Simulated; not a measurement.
# AsH3Se: results and run times by method

AsH3Se has 5 atoms, and is taken here as neutral and with spin multiplicity 1. A run at the RPA@PBE/cc-pVDZ level (69 basis functions) needed 48 s, on 1 thread of an Intel Xeon at 2.5 GHz. Every run below took under five minutes.

Neighbour distances: As–Se 2.66 Å, Se–H 1.47 Å, As–H 1.51 to 1.56 Å. Single points, computed with an electronic-structure code. Settings: cc-pVDZ (69 functions). Each one ran with 1 thread of an Intel Xeon at 2.5 GHz.

| Method | Energy (hartree) | Correlation energy (hartree) | Dipole (D) | Wall time | Notes |
| --- | --- | --- | --- | --- | --- |
| PBE | −4638.39185 | – | – | 37 s | unrestricted |
| B97M-V | −4638.23182 | – | – | 1.9 min | unrestricted |
| r²SCAN | −4639.07025 | – | 1.12 | 80 s | unrestricted; also forces |
| HF | −4635.66053 | – | – | 28 s | unrestricted |
| B3LYP | −4639.17381 | – | – | 41 s | unrestricted |
| BHLYP | −4639.05817 | – | – | 32 s | unrestricted |
| PBE0 | −4638.53359 | – | 1.19 | 48 s | unrestricted; also forces |
| B2PLYP | −4638.23213 | – | – | 48 s | 28 frozen orbitals; unrestricted |
| MP2 | −4635.83918 | −0.24500 | – | 17 s | 28 frozen orbitals; density fitting; also forces |
| RPA@PBE | −4636.03879 | −0.42333 | – | 48 s | 28 frozen orbitals; unrestricted |

No ratio to PBE is drawn for the higher levels, because of different settings or searches for a lower state. ⟨S²⟩ of the unrestricted determinant reaches 1.06, against 0.00 for a pure spin state.

The RPA@PBE run was launched with `dft run in.yaml --threads 1 --pin off --events-out ev --progress --plain --max-ram 2393MiB`.

Times are wall-clock times, each measured once on a host shared with other jobs, which makes it rough. The program was a development build of December 2026, and later builds may differ in speed. Unless noted, its times include a search for a lower state from other starts. Results belong to these settings; their convergence is not shown here.
